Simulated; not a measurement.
# How long does r²SCAN take for CdO2?

The system is a crystal of composition CdO2. A run at the r²SCAN level (6 atoms, 12×12×6 k mesh) needed 19 s, on 1 thread of an AMD EPYC 9R45 (Zen 5). Every run below took under a minute.

Starting cell: 6 atoms, space group P2_1/m, edges of 3.455, 6.122 and 4.041 Å, angles of 90°, 112.3° and 90°, 13.18 Å³ per atom. Relaxation of cell and atoms, computed with an electronic-structure code. Settings: plane waves to 420 eV with PAW; a 6×4×6 k mesh; no spin polarisation. PBE took 26 s on 1 thread of an AMD EPYC 9R45 (Zen 5). Result: relaxed volume 13.54 Å³/atom, gap 0.17 eV.

Another cell: 6 atoms, space group Cmcm, edges of 4.156, 4.156 and 6.293 Å, angles of 90°, 90° and 131.6°, 13.54 Å³ per atom. Single point with forces and stress, computed with an electronic-structure code. Settings: plane waves to 500 eV with PAW; a 12×12×6 k mesh; no spin polarisation. r²SCAN took 19 s on 1 thread of an AMD EPYC 9R45 (Zen 5). Result: gap 0.65 eV, pressure −4.8 GPa, largest force 0.081 eV/Å.

The r²SCAN run was launched with `dft run input.yaml --threads 1 --pin off --max-ram 2560MiB --backend cpu --events-out ev --progress --plain --runs-dir out`.

Each time is the wall time of a single run on a shared host, where other jobs can slow it. The program was a development build of December 2026, and later builds may differ in speed. Gaps are read on the k mesh, which can miss the band edges. Results belong to these settings; their convergence is not shown here.
